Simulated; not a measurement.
# The cost of calculations on Li64O33

The system is a supercell of composition Li64O33. A run at the HSE06 level (97 atoms, 1×1×1 shifted k mesh) needed 24 s, on one NVIDIA GB200 GPU and 8 threads of an Arm Neoverse V2. Every run below took under a minute.

Cell: 97 atoms, edges of 9.160 Å, angles of 90°, 7.92 Å³ per atom. Single point with forces, populations and analysis of states, computed with an electronic-structure code. Settings: plane waves to 420 eV with PAW; a 1×1×1 shifted k mesh; spin-polarised; symmetry off. HSE06 took 24 s on one NVIDIA GB200 GPU and 8 threads of an Arm Neoverse V2. Result: gap 1.91 eV, largest force 0.251 eV/Å, net moment 2.00 μB.

Cell: 97 atoms, edges of 9.160 Å, angles of 90°, 7.92 Å³ per atom. Its atoms' positions may differ from those above. Single point with forces, populations and analysis of states, computed with an electronic-structure code. Settings: plane waves to 500 eV with PAW; a 1×1×1 shifted k mesh; no spin polarisation; symmetry off. r²SCAN took 4.6 s on one NVIDIA GB300 GPU and 8 threads of an Arm Neoverse V2. Result: gap 5.67 eV, largest force 0.028 eV/Å.

The HSE06 run was launched with `dft run in.yaml --threads 8 --pin off --max-ram 118750MiB --runs-dir r --events-out ev --progress --plain --backend cuda --devices 0, --max-vram 170GiB`.

Each time is the wall time of a single run on a shared host, where other jobs can slow it. Other jobs may have used the GPU too. The program was a development build of December 2026, and later builds may differ in speed. With spin, its times can include a search for a lower state. Gaps lie between the cell's highest filled and lowest empty level on the k mesh. Results belong to these settings; their convergence is not shown here.
